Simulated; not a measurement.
C4H5BClN: results and run times by method

C4H5BClN (SMILES Bc1ccc(Cl)[nH]1) has 12 atoms, and is taken here as neutral and with spin multiplicity 1. A run at the CCSD(T)/def2-SVP level (127 basis functions) needed 30 s, on 2 threads of an AMD EPYC 7R43 (Zen 3). Every run below took under a minute.

Neighbour distances include: C–Cl 1.72 Å, C–N 1.35 to 1.40 Å, C–C 1.40 to 1.41 Å, B–C 1.51 Å. Single points, computed with an electronic-structure code. Each one ran with 2 threads of an AMD EPYC 7R43 (Zen 3).

Method   Basis                       Energy (hartree)  Correlation energy (hartree)  Wall time  Notes
MP2      def2-TZVPP (298 functions)  −694.21669        −1.12626                      17 s       11 frozen orbitals
CCSD(T)  def2-SVP (127 functions)    −693.66244        −0.98801                      30 s       11 frozen orbitals

No cost ratio is given, since the runs differ in settings.

Another geometry was used too. Neighbour distances include: C–Cl 1.71 Å, C–N 1.34 to 1.38 Å, C–C 1.38 to 1.40 Å, B–C 1.51 Å. Single point, run with an electronic-structure code. Settings: def2-SVP (127 functions); no search from other starts. r²SCAN-D4 took 4.8 s on 2 threads of an AMD EPYC 7R43 (Zen 3). Result: energy −694.73673 hartree, HOMO–LUMO gap 3.72 eV.

The CCSD(T)/def2-SVP run was launched with:
    dft run input.yaml --threads 2 --pin off --max-ram 5220MiB --events-out events.jsonl --progress --plain --runs-dir runs

Each time is the wall time of a single run on a host shared with other jobs, which makes it rough. The program was a development build of December 2026, and later builds may differ in speed. Unless noted, its times include a search for a lower state from other starts. The results hold for the settings shown, and need not be converged.
